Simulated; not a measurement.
# The cost of calculations on C8H15BrN2

C8H15BrN2 (SMILES CCCCn1cc[n+](C)c1.[Br-]) has 26 atoms, and is taken here as neutral and with spin multiplicity 3, which need not be its ground state. A run at the PBE0-D4/def2-TZVP level (448 basis functions) took 49 s, on 4 threads of an Arm Neoverse V2.

Neighbour distances: C–N 1.37 to 1.46 Å, C–C 1.37 to 1.53 Å, C–H 1.09 to 1.11 Å. No bond of normal length joins C8H15N2 and Br, which come within 2.60 Å. Single points, run with an electronic-structure code. Settings: def2-TZVP (448 functions); unrestricted; no search from other starts. Each one ran with 4 threads of an Arm Neoverse V2.

| Method | Energy (hartree) | Wall time | Notes |
| --- | --- | --- | --- |
| PBE-D4 | −2996.65723 | 20 s | started from an earlier run |
| PBE0-D4 | −2996.78695 | 49 s |  |

No cost ratio is given, since the runs differ in settings.

The PBE0-D4 run was launched with `dft run in.yaml --threads 4 --pin off --events-out ev --progress --plain --max-ram 6963MiB`.

Times are wall-clock times, each measured once on a host shared with other jobs, which makes it rough. The program was a development build of December 2026, and later builds may differ in speed. The results hold for the settings shown, and need not be converged.
